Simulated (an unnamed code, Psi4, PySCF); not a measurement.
The cost of calculations on BH2SCl3

BH2SCl3 (SMILES [SH2+][B-](Cl)(Cl)Cl) has 7 atoms, and is taken here as neutral and with spin multiplicity 1. A run at the CCSD(T)/def2-TZVPP level (227 basis functions) took 1.8 min in the unnamed code, on 4 threads of an Arm Neoverse V1.

Neighbour distances: B–Cl 1.80 Å, B–S 2.11 Å, S–H 1.35 Å. Single points, run with the unnamed code. Each run used 4 threads of an Arm Neoverse V1.

Method     Basis                       Energy (hartree)  Correlation energy (hartree)  HOMO–LUMO gap (eV)  Dipole (D)  Wall time  Notes
LDA        def2-TZVPP (227 functions)  −1798.91499       –                             5.05                –           1.9 s
BLYP-D4    def2-TZVPP (227 functions)  −1805.01256       –                             4.95                –           2.4 s
B97M-V     def2-TZVPP (227 functions)  −1804.57811       –                             5.67                –           11 s
r²SCAN-D4  def2-TZVPP (227 functions)  −1804.89553       –                             5.65                4.66        6.0 s      also forces
HSE06-D4   def2-TZVPP (227 functions)  −1804.37517       –                             6.65                –           4.1 s
LC-ωPBE    def2-TZVPP (227 functions)  −1804.51476       –                             12.60               –           3.0 s
PBE0-D4    def2-TZVPP (227 functions)  −1804.40787       –                             7.43                –           3.5 s
B2PLYP     def2-TZVPP (227 functions)  −1804.48030       –                             –                   –           5.5 s      21 frozen orbitals
MP2        def2-QZVPP (397 functions)  −1803.04811       −0.95458                      –                   –           17 s       21 frozen orbitals
RPA@PBE    def2-TZVPP (227 functions)  −1803.41817       −1.43622                      –                   –           4.5 s      21 frozen orbitals
CCSD(T)    def2-TZVPP (227 functions)  −1803.01968       −0.97629                      –                   –           1.8 min    21 frozen orbitals

On like hardware and at like settings, B2PLYP/def2-TZVPP took about 2.9 times as long as LDA/def2-TZVPP, RPA@PBE/def2-TZVPP about 2.3 times and CCSD(T)/def2-TZVPP about 56 times. No ratio to LDA/def2-TZVPP is drawn for r²SCAN-D4/def2-TZVPP or MP2/def2-QZVPP, since the runs differ in settings.

Another geometry was used too. Neighbour distances: B–Cl 1.80 Å, B–S 2.10 Å, S–H 1.35 Å. Single points, computed with PySCF 2.14.0. Settings: def2-TZVPP (227 functions); density fitting. Hardware for each run: 2 threads of an Intel Xeon Platinum 8488C (Sapphire Rapids).

Method     Energy (hartree)  Correlation energy (hartree)  HOMO–LUMO gap (eV)  Dipole (D)  Notes
PBE-D4     −1804.25988       –                             5.03                4.52
r²SCAN-D4  −1804.89577       –                             5.65                4.67
PBE0-D4    −1804.40789       –                             7.43                4.69
PBE-QIDH   −1804.06300       –                             –                   –           21 frozen orbitals
MP2        −1802.91424       −0.87102                      –                   –           21 frozen orbitals
CCSD(T)    −1803.02106       −0.97784                      –                   –           21 frozen orbitals

MP2 gives 89 % of the correlation energy of CCSD(T).

Another geometry was used too. Neighbour distances: B–Cl 1.80 to 1.81 Å, B–S 2.10 Å, S–H 1.35 Å. Single points, computed with Psi4 1.11. Settings: density fitting. Each one ran with 2 threads of an Intel Xeon Platinum 8259CL (Cascade Lake).

Method     Basis                       Energy (hartree)  Correlation energy (hartree)  HOMO–LUMO gap (eV)  Dipole (D)  Notes
PBE-D4     def2-TZVPP (227 functions)  −1804.25987       –                             5.03                4.52
r²SCAN-D4  def2-TZVPP (227 functions)  −1804.89539       –                             5.65                4.67
ωB97M-V    def2-TZVPP (227 functions)  −1804.92531       –                             11.72               4.70
MP2        def2-QZVPP (397 functions)  −1803.04749       −0.95418                      –                   –           21 frozen orbitals; density fitting for correlation
CCSD(T)    def2-TZVPP (227 functions)  −1803.02105       −0.97785                      –                   –           21 frozen orbitals; density fitting for correlation

No ratio to PBE-D4/def2-TZVPP is drawn for the higher levels, since the runs differ in settings.

The CCSD(T)/def2-TZVPP (unnamed code) run was launched with:
    dft run in.yaml --threads 4 --pin off --events-out ev --progress --plain --max-ram 10444MiB

Each time is the wall time of a single run on a shared host, where other jobs can slow it. The unnamed code was a development build of December 2026, and later builds may differ in speed. Unless noted, its times include a search for a lower state from other starts. The results hold for the settings shown, and need not be converged.
